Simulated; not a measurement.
# Si14H22: results and run times by method

Si14H22 has 36 atoms, and is taken here with a charge of +1 and with spin multiplicity 2. A run at the B3LYP-D4/def2-TZVP level (650 basis functions) finished in 6.0 s, on one NVIDIA H100 GPU and 2 threads of an AMD EPYC 7R13 (Zen 3), building on an earlier run.

Neighbour distances: Si–Si 2.35 to 2.38 Å, Si–H 1.50 to 1.51 Å. Single points, run with an electronic-structure code. Settings: def2-TZVP (650 functions); unrestricted; no search from other starts; density fitting. Each one ran with one NVIDIA H100 GPU and 2 threads of an AMD EPYC 7R13 (Zen 3).
- PBE-D4 (started from an earlier run): 4.9 s; energy −4063.97290 hartree
- r²SCAN-D4 (started from an earlier run): 7.0 s; energy −4065.66047 hartree
- HF (started from an earlier run): 6.0 s; energy −4057.72845 hartree
- B3LYP-D4 (started from an earlier run): 6.0 s; energy −4066.38299 hartree
- HSE06-D4 (started from an earlier run): 7.5 s; energy −4064.27256 hartree
- PBE0-D4: 7.0 s; energy −4064.36744 hartree

No ratio to PBE-D4 is drawn for the higher levels, because of different settings or a start from an earlier run.

The B3LYP-D4 run was launched with `dft run in.yaml --threads 2 --pin off --events-out ev --progress --plain --max-ram 22528MiB --backend cuda --devices 0, --max-vram 18GiB`.

Each time is the wall time of a single run on a host shared with other jobs, which makes it rough. Other jobs may have used the GPU too. The program was a development build of December 2026, and later builds may differ in speed. The results hold for the settings shown, and need not be converged.
